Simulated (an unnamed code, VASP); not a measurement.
# How long does HSE06 take for Si32C32?

The system is a disordered cell of composition Si32C32. A run at the HSE06 level (64 atoms, 1×1×1 k mesh) took 38 s in the unnamed code, on one NVIDIA H100 GPU and 1 thread of an AMD EPYC 7R13 (Zen 3).

Cell: 64 atoms, edges of 8.932 Å, angles of 90°, 11.13 Å³ per atom. Single point with forces, populations and analysis of states, computed with the unnamed code. Settings: plane waves to 420 eV with PAW; a 1×1×1 k mesh; no spin polarisation. HSE06 took 38 s on one NVIDIA H100 GPU and 1 thread of an AMD EPYC 7R13 (Zen 3). Result: largest force 0.474 eV/Å.

At one k point in this cell, the results of HSE06 may be off.

The cell is the same as above. Single point with forces and stress, computed with VASP 6.6.1. Settings: plane waves to 520 eV with PAW (C, Si); a 1×1×1 k mesh; no spin polarisation; PBEsol. Result: pressure 6.3 GPa, largest force 0.061 eV/Å.

A busy host probably lengthened the run of PBEsol.

The HSE06 run was launched with `dft run in.yaml --threads 1 --pin off --max-ram 30400MiB --runs-dir r --events-out ev --progress --plain --backend cuda --devices 0, --max-vram 18GiB`.

Each time is the wall time of a single run on a shared host, where other jobs can slow it. Other jobs may have used the GPU too. The unnamed code was a development build of December 2026, and later builds may differ in speed. The 1×1×1 mesh is coarse, and a denser one would cost more. Results belong to these settings; their convergence is not shown here.
